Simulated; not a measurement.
# C2H10BNSi: results and run times by method

C2H10BNSi (SMILES CNB[SiH2]C) has 15 atoms, and is taken here as neutral and with spin multiplicity 1. A run at the CCSD(T)/def2-TZVPP level (306 basis functions) needed 6.9 min, on 4 threads of an Intel Xeon Platinum 8581C (Emerald Rapids). Every run below took under ten minutes.

Neighbour distances include: Si–C 1.89 Å, B–Si 2.01 Å, C–N 1.45 Å, B–N 1.39 Å. Single points, run with an electronic-structure code. Each run used 4 threads of an Intel Xeon Platinum 8581C (Emerald Rapids).

| Method | Basis | Energy (hartree) | Correlation energy (hartree) | HOMO–LUMO gap (eV) | Dipole (D) | Wall time | Notes |
| --- | --- | --- | --- | --- | --- | --- | --- |
| LDA | def2-TZVPP (306 functions) | −448.73318 | – | 4.91 | – | 1.2 s |  |
| BLYP-D4 | def2-TZVPP (306 functions) | −451.35584 | – | 5.10 | – | 2.0 s |  |
| B97M-V | def2-TZVPP (306 functions) | −451.35654 | – | 5.54 | – | 6.5 s |  |
| r²SCAN-D4 | def2-TZVPP (306 functions) | −451.29954 | – | 5.54 | 2.83 | 3.6 s | also forces |
| HSE06-D4 | def2-TZVPP (306 functions) | −451.09216 | – | 6.41 | – | 3.2 s |  |
| PBE0-D4 | def2-TZVPP (306 functions) | −451.10983 | – | 7.19 | – | 2.7 s |  |
| r²SCAN0-D4 | def2-TZVPP (306 functions) | −451.28373 | – | 7.49 | – | 3.9 s |  |
| PBE-QIDH | def2-TZVPP (306 functions) | −450.99360 | – | – | – | 6.0 s | 9 frozen orbitals |
| MP2 | def2-QZVPP (598 functions) | −450.59588 | −0.85058 | – | – | 25 s | 9 frozen orbitals |
| RPA@PBE | def2-TZVPP (306 functions) | −451.06796 | −1.39491 | – | – | 5.5 s | 9 frozen orbitals |
| CCSD(T) | def2-TZVPP (306 functions) | −450.62311 | −0.89458 | – | – | 6.9 min | 9 frozen orbitals |

With matching settings and hardware, PBE-QIDH/def2-TZVPP took about 4.8 times as long as LDA/def2-TZVPP, RPA@PBE/def2-TZVPP about 4.4 times and CCSD(T)/def2-TZVPP about 330 times. No ratio to LDA/def2-TZVPP is drawn for r²SCAN-D4/def2-TZVPP or MP2/def2-QZVPP, since the runs differ in settings.

The CCSD(T)/def2-TZVPP run was launched with `dft run in.yaml --threads 4 --pin off --events-out ev --progress --plain --max-ram 10444MiB`.

Each time is the wall time of a single run on a host shared with other jobs, which makes it rough. The times of the program are those of a development build of December 2026. Unless noted, its times include a search for a lower state from other starts. The results hold for the settings shown, and need not be converged.
